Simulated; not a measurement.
# How long does r²SCAN take for C2H2OSn?

C2H2OSn (SMILES [CH2]1[C]2[O][Sn+]12) has 6 atoms, and is taken here with a charge of +1 and with spin multiplicity 2. A run at the r²SCAN-D4/def2-SVP level (78 basis functions) finished in 5.7 s, on 1 thread of an Arm Neoverse V1. Every run below took under ten seconds.

Neighbour distances include: Sn–O 2.31 Å, Sn–C 2.44 to 2.57 Å, C–O 1.23 Å, C–C 1.43 Å. Single points, run with an electronic-structure code. Settings: unrestricted. Each one ran with 1 thread of an Arm Neoverse V1.

| Method | Basis | Energy (hartree) | Wall time | Notes |
| --- | --- | --- | --- | --- |
| r²SCAN-D4 | def2-SVP (78 functions) | −366.48010 | 5.7 s | no search from other starts; core potential |
| HF | STO-3G (44 functions) | −6112.85127 | 4.5 s |  |

No ratio is drawn from the two times, since the runs differ in settings.

The r²SCAN-D4/def2-SVP run was launched with `dft run input.yaml --threads 1 --pin off --max-ram 2610MiB --events-out events.jsonl --progress --plain --runs-dir runs`.

Each time is the wall time of a single run on a host shared with other jobs, which makes it rough. The program was a development build of December 2026, and later builds may differ in speed. Unless noted, its times include a search for a lower state from other starts. Results belong to these settings; their convergence is not shown here.
